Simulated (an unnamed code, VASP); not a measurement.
# LaBi: results and run times by method

The system is a crystal of composition LaBi. A run at the HSE06 level (4 atoms, 3×3×2 k mesh) needed 28 min in VASP, with 1 MPI rank on an AMD EPYC (Zen 5).

Cell: 4 atoms, space group P6_3/mmc, edges of 5.640, 5.640 and 6.594 Å, angles of 90°, 90° and 120°, 45.41 Å³ per atom. Single points with forces, stress and fields on a grid, run with VASP 6.6.1. Settings: no spin polarisation. Hardware for each run: 1 MPI rank on an AMD EPYC (Zen 5).

| Method | Basis | k mesh | Gap (eV) | Pressure (GPa) | Wall time |
| --- | --- | --- | --- | --- | --- |
| PBE | PAW (Bi_d, La), 500 eV | 6×6×4 | none | 0.1 | 1.8 min |
| r²SCAN | PAW (Bi_d, La), 550 eV | 6×6×4 | – | −0.1 | 17 min |
| HSE06 | PAW (Bi_d, La), 400 eV | 3×3×2 | none | −0.5 | 28 min |

No ratio to PBE is drawn for r²SCAN or HSE06, since the runs differ in settings. The times of r²SCAN and HSE06 include a first step with PBE, which took 2.4 min and 42 s.

Starting cell: 4 atoms, space group P6_3/mmc, edges of 5.657, 5.657 and 6.590 Å, angles of 90°, 90° and 120°, 45.65 Å³ per atom. Relaxations of cell and atoms, computed with the unnamed code. Further output: fields on a grid. Settings: a 6×6×4 k mesh; no spin polarisation. Each one ran with 2 threads of an Arm Neoverse V1.

| Method | Basis | Relaxed volume (Å³/atom) | Gap (eV) |
| --- | --- | --- | --- |
| PBEsol | PAW, 420 eV | 43.65 | none |
| r²SCAN | PAW, 500 eV | 45.41 | 0.14 |

Starting cell: 4 atoms, space group P6_3/mmc, edges of 5.640, 5.640 and 6.594 Å, angles of 90°, 90° and 120°, 45.41 Å³ per atom. Relaxation of cell and atoms, computed with the unnamed code. Settings: plane waves to 420 eV with PAW; a 6×6×2 k mesh; no spin polarisation. HSE06 result: relaxed volume 45.13 Å³/atom, no gap.

Each step of the HSE06 (VASP) run was launched with `mpirun -np 1 vasp_std > vasp.out`.

Times are wall-clock times, each measured once on a host shared with other jobs, which makes it rough. The unnamed code was a development build of December 2026. Gaps are read on the k mesh, which can miss the band edges. The 3×3×2 and 6×6×2 meshes are coarse, and a denser one would cost more. The results hold for the settings shown, and need not be converged.
